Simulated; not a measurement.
# C2H3BF2O at 8 levels of theory: results, times and hardware

C2H3BF2O (SMILES O=CCB(F)F) has 9 atoms, and is taken here as neutral and with spin multiplicity 1. A run at the CCSD(T)/def2-TZVPP level (228 basis functions) finished in 2.8 min, on 4 threads of an Arm Neoverse V1. Every run below took under five minutes.

Neighbour distances include: C–O 1.20 Å, B–F 1.32 Å, C–C 1.50 Å, B–C 1.57 Å. Single points, computed with an electronic-structure code. Each one ran with 4 threads of an Arm Neoverse V1.

| Method | Basis | Energy (hartree) | Correlation energy (hartree) | HOMO–LUMO gap (eV) | Dipole (D) | Wall time | Notes |
| --- | --- | --- | --- | --- | --- | --- | --- |
| PBE-D4 | def2-TZVPP (228 functions) | −377.65485 | – | 4.03 | 2.18 | 2.1 s | also forces |
| r²SCAN-D4 | def2-TZVPP (228 functions) | −377.88047 | – | 4.59 | 2.28 | 4.5 s | also forces |
| PBE0-D4 | def2-TZVPP (228 functions) | −377.66417 | – | 6.83 | – | 2.4 s |  |
| ωB97M-V | def2-TZVPP (228 functions) | −377.95088 | – | 11.50 | 2.32 | 9.5 s | also forces |
| ωB97X-V | def2-TZVPP (228 functions) | −377.93806 | – | 11.70 | – | 6.5 s |  |
| B2PLYP | def2-TZVPP (228 functions) | −377.81695 | – | – | – | 4.7 s | 6 frozen orbitals |
| MP2 | def2-QZVPP (432 functions) | −377.44801 | −1.23119 | – | – | 19 s | 6 frozen orbitals |
| CCSD(T) | def2-TZVPP (228 functions) | −377.39777 | −1.19783 | – | – | 2.8 min | 6 frozen orbitals |

With matching settings and hardware, r²SCAN-D4/def2-TZVPP took about 2.2 times as long as PBE-D4/def2-TZVPP, and ωB97M-V/def2-TZVPP about 4.6 times. No ratio to PBE-D4/def2-TZVPP is drawn for the other higher levels, since the runs differ in settings.

The CCSD(T)/def2-TZVPP run was launched with `dft run in.yaml --threads 4 --pin off --events-out ev --progress --plain --max-ram 10444MiB`.

Each time is the wall time of a single run on a host shared with other jobs, which makes it rough. The program was a development build of December 2026, and later builds may differ in speed. Unless noted, its times include a search for a lower state from other starts. The results hold for the settings shown, and need not be converged.
